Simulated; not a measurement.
# C2H4ClMg at 2 levels of theory: results, times and hardware

C2H4ClMg (SMILES [Mg][CH2]CCl) has 8 atoms, and is taken here as neutral and with spin multiplicity 2. A run at the r²SCAN-D4/def2-SVP level (84 basis functions) took 2.8 s, on 2 threads of an Arm Neoverse V1.

Neighbour distances: C–Cl 1.87 Å, Mg–C 2.21 Å, C–C 1.47 Å, C–H 1.09 to 1.10 Å. Single points, run with an electronic-structure code. Settings: unrestricted. Each one ran with 2 threads of an Arm Neoverse V1.
- r²SCAN-D4 (def2-SVP, 84 functions; no search from other starts): 2.8 s; energy −738.47677 hartree
- HF (STO-3G, 32 functions): 0.16 s; energy −728.76427 hartree

No ratio is drawn from the two times, since the runs differ in settings.

The r²SCAN-D4/def2-SVP run was launched with `dft run input.yaml --threads 2 --pin off --max-ram 4350MiB --events-out events.jsonl --progress --plain --runs-dir runs`.

Each time is the wall time of a single run on a shared host, where other jobs can slow it. The times of the program are those of a development build of December 2026. Unless noted, its times include a search for a lower state from other starts. Results belong to these settings; their convergence is not shown here.
